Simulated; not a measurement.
# Timings for C2H8OSn: PBE, CCSD(T) and more

C2H8OSn has 12 atoms, and is taken here as neutral and with spin multiplicity 1. A run at the CCSD(T)/def2-TZVP level (191 basis functions) finished in 93 s, on 4 threads of an Arm Neoverse V2, building on an earlier run. Every run below took under five minutes.

Neighbour distances include: Sn–O 2.02 Å, Sn–C 2.15 Å, C–O 1.41 Å, Sn–H 1.74 Å. Single points, computed with an electronic-structure code. Settings: def2-TZVP (191 functions); no search from other starts; core potential; started from an earlier run. Each one ran with 4 threads of an Arm Neoverse V2.

| Method | Energy (hartree) | Correlation energy (hartree) | HOMO–LUMO gap (eV) | Wall time | Notes |
| --- | --- | --- | --- | --- | --- |
| LDA | −368.92718 | – | 4.56 | 1.1 s |  |
| PBE-D4 | −370.39779 | – | 4.72 | 1.6 s |  |
| B97M-V | −370.57546 | – | 5.35 | 8.5 s |  |
| r²SCAN-D4 | −370.58608 | – | 5.38 | 3.3 s |  |
| HF | −368.64793 | – | 13.46 | 2.4 s |  |
| B3LYP-D4 | −370.69052 | – | 6.61 | 2.7 s |  |
| PBE0-D4 | −370.42121 | – | 7.08 | 2.7 s |  |
| r²SCANh-D4 | −370.56630 | – | 6.25 | 4.6 s |  |
| RPA@PBE | −370.02686 | −1.43634 | – | 5.0 s | 7 frozen orbitals |
| CCSD(T) | −369.62506 | −0.97712 | – | 93 s | 7 frozen orbitals |

No ratio to PBE-D4 is drawn for the higher levels, because of a start from an earlier run.

Another geometry was used too. Neighbour distances include: Sn–O 2.00 Å, Sn–C 2.13 Å, C–O 1.39 Å, Sn–H 1.72 Å. Single points, computed with an electronic-structure code. Settings: def2-TZVP (191 functions); no search from other starts; core potential; started from an earlier run. Hardware for each run: 2 threads of an Arm Neoverse V1.

| Method | Energy (hartree) | Correlation energy (hartree) | HOMO–LUMO gap (eV) | Wall time | Notes |
| --- | --- | --- | --- | --- | --- |
| BLYP-D4 | −370.49144 | – | 4.84 | 3.0 s |  |
| PBE-QIDH | −370.19317 | – | – | 7.5 s | 7 frozen orbitals |
| MP2 | −369.55994 | −0.90832 | – | 3.5 s | 7 frozen orbitals |

No ratio to BLYP-D4 is drawn for PBE-QIDH or MP2, because of a start from an earlier run.

The CCSD(T) run was launched with `dft run in.yaml --threads 4 --pin off --events-out ev --progress --plain --max-ram 3916MiB`.

Each time is the wall time of a single run on a shared host, where other jobs can slow it. The times of the program are those of a development build of December 2026. The results hold for the settings shown, and need not be converged.
